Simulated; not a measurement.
# PbCl2: results and run times by method

The system is a crystal of composition PbCl2. A run at the r²SCAN level (3 atoms, 6×6×4 k mesh) took 11 s, on 1 thread of an Intel Xeon 6975P-C (Granite Rapids), building on an earlier run.

Cell: 3 atoms, space group P4/mmm, edges of 3.684, 3.684 and 7.642 Å, angles of 90°, 34.57 Å³ per atom. Single points with bands on a path, run with an electronic-structure code. Settings: a 6×6×4 k mesh; no spin polarisation; started from an earlier run. Each one ran with 1 thread of an Intel Xeon 6975P-C (Granite Rapids).

| Method | Basis | Gap (eV) | Wall time |
| --- | --- | --- | --- |
| PBE | PAW, 420 eV | 3.12 | 4.9 s |
| r²SCAN | PAW, 500 eV | 3.59 | 11 s |

No cost ratio is given, since the runs differ in settings.

The r²SCAN run was launched with `dft run input.yaml --threads 1 --pin off --max-ram 2560MiB --backend cpu --events-out ev --progress --plain --runs-dir out`.

Times are wall-clock times, each measured once on a shared host, where other jobs can slow it. The program was a development build of December 2026, and later builds may differ in speed. Gaps are read on the k mesh, which can miss the band edges. The results hold for the settings shown, and need not be converged.
